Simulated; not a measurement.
# How long does CCSD(T) take for C3H3Si?

C3H3Si (SMILES C1=C2C[Si]12) has 7 atoms, and is taken here as neutral and with spin multiplicity 2. A run at the CCSD(T)/def2-SVP level (75 basis functions) took 13 s, on 2 threads of an Intel Xeon at 2.5 GHz (Skylake/Cascade Lake). Every run below took under a minute.

Neighbour distances: Si–C 1.86 to 2.15 Å, C–C 1.33 to 1.44 Å, C–H 1.08 to 1.09 Å. Single points, run with an electronic-structure code. Settings: unrestricted. Hardware for each run: 2 threads of an Intel Xeon at 2.5 GHz (Skylake/Cascade Lake).

| Method | Basis | Energy (hartree) | Correlation energy (hartree) | Wall time | Notes |
| --- | --- | --- | --- | --- | --- |
| MP2 | def2-TZVPP (177 functions) | −404.74806 | −0.54731 | 14 s | 8 frozen orbitals |
| CCSD(T) | def2-SVP (75 functions) | −404.48531 | −0.51682 | 13 s | 8 frozen orbitals |

No ratio is drawn from the two times, since the runs differ in settings. ⟨S²⟩ of the unrestricted determinant reaches 1.02, against 0.75 for a pure spin state.

Another geometry was used too. Neighbour distances: Si–C 1.93 to 2.31 Å, C–C 1.32 to 1.46 Å, C–H 1.07 to 1.09 Å. Single point, run with an electronic-structure code. Settings: def2-SVP (75 functions); unrestricted; no search from other starts. r²SCAN-D4 took 4.2 s on 2 threads of an Intel Xeon at 2.5 GHz (Skylake/Cascade Lake). Result: energy −405.19547 hartree.

The CCSD(T)/def2-SVP run was launched with `dft run input.yaml --threads 2 --pin off --max-ram 4350MiB --events-out events.jsonl --progress --plain --runs-dir runs`.

Each time is the wall time of a single run on a host shared with other jobs, which makes it rough. The times of the program are those of a development build of December 2026. Unless noted, its times include a search for a lower state from other starts. Results belong to these settings; their convergence is not shown here.
